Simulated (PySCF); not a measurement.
# How long does PBE0 take for C4H5NOSe?

C4H5NOSe (SMILES OCc1ccn[se]1) has 12 atoms, and is taken here as neutral and with spin multiplicity 1. A TDDFT calculation at the PBE0/def2-SVPD level (204 basis functions) finished in 21 s in PySCF, on 1 thread of an Intel Xeon 6975P-C (Granite Rapids). Every run below took under a minute.

Neighbour distances include: N–Se 1.78 Å, C–Se 1.87 Å, C–O 1.41 Å, C–N 1.30 Å. TDDFT calculations with polarisability, run with PySCF 2.14.0 (with in-house routines). Settings: def2-SVPD (204 functions); density fitting. Hardware for each run: 1 thread of an Intel Xeon 6975P-C (Granite Rapids).

| Method | Lowest singlet excitation (eV) | HOMO–LUMO gap (eV) | Wall time | Notes |
| --- | --- | --- | --- | --- |
| PBE0 | 5.06 | 6.00 | 21 s | 6 singlets and 2 triplets |
| WP04 | 4.96 | 5.03 | 23 s | 6 singlets and 5 triplets |

No cost ratio is given, since the runs differ in settings.

Times are wall-clock times, each measured once on a shared host, where other jobs can slow it. The results hold for the settings shown, and need not be converged.
